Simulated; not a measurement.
# Timings for C2H3Al: PBE, CCSD(T) and more

C2H3Al has 6 atoms, and is taken here with a charge of +1 and with spin multiplicity 2. A run at the CCSD(T)/def2-TZVPP level (146 basis functions) finished in 26 s, on 4 threads of an Arm Neoverse N1, building on an earlier run. Every run below took under a minute.

Neighbour distances: Al–C 1.91 Å, C–C 1.22 Å, Al–H 1.59 Å, C–H 1.07 Å. Single points, computed with an electronic-structure code. Settings: unrestricted. Each one ran with 4 threads of an Arm Neoverse N1.

| Method | Basis | Energy (hartree) | Correlation energy (hartree) | Wall time | Notes |
| --- | --- | --- | --- | --- | --- |
| PBE-D4 | def2-TZVP (117 functions) | −319.79405 | – | 1.7 s | no search from other starts; started from an earlier run |
| r²SCAN-D4 | def2-TZVP (117 functions) | −319.95765 | – | 3.6 s | no search from other starts; started from an earlier run |
| PBE0-D4 | def2-TZVP (117 functions) | −319.81236 | – | 2.6 s |  |
| CCSD(T) | def2-TZVPP (146 functions) | −319.40494 | −0.36982 | 26 s | 7 frozen orbitals; no search from other starts; started from an earlier run |

No ratio to PBE-D4/def2-TZVP is drawn for r²SCAN-D4/def2-TZVP, PBE0-D4/def2-TZVP or CCSD(T)/def2-TZVPP, because of different settings or a start from an earlier run. The T1 diagnostic reaches 0.048, so coupled cluster is less dependable here than usual.

Another geometry was used too. Neighbour distances: Al–C 2.03 Å, C–C 1.27 Å, Al–H 1.56 Å, C–H 1.09 Å. Single points, computed with an electronic-structure code. Settings: def2-TZVPP (146 functions); unrestricted. Each one ran with 1 thread of an Arm Neoverse V1.

| Method | Energy (hartree) | Correlation energy (hartree) | Wall time | Notes |
| --- | --- | --- | --- | --- |
| PBE | −319.78793 | – | 9.6 s |  |
| HF | −319.04371 | – | 16 s |  |
| MP2 | −319.35903 | −0.31532 | 15 s | 7 frozen orbitals |

No ratio to PBE is drawn for MP2, because of searches for a lower state.

The CCSD(T)/def2-TZVPP run was launched with `dft run in.yaml --threads 4 --pin off --events-out ev --progress --plain --max-ram 3916MiB`.

Times are wall-clock times, each measured once on a host shared with other jobs, which makes it rough. The times of the program are those of a development build of December 2026. Unless noted, its times include a search for a lower state from other starts. The results hold for the settings shown, and need not be converged.
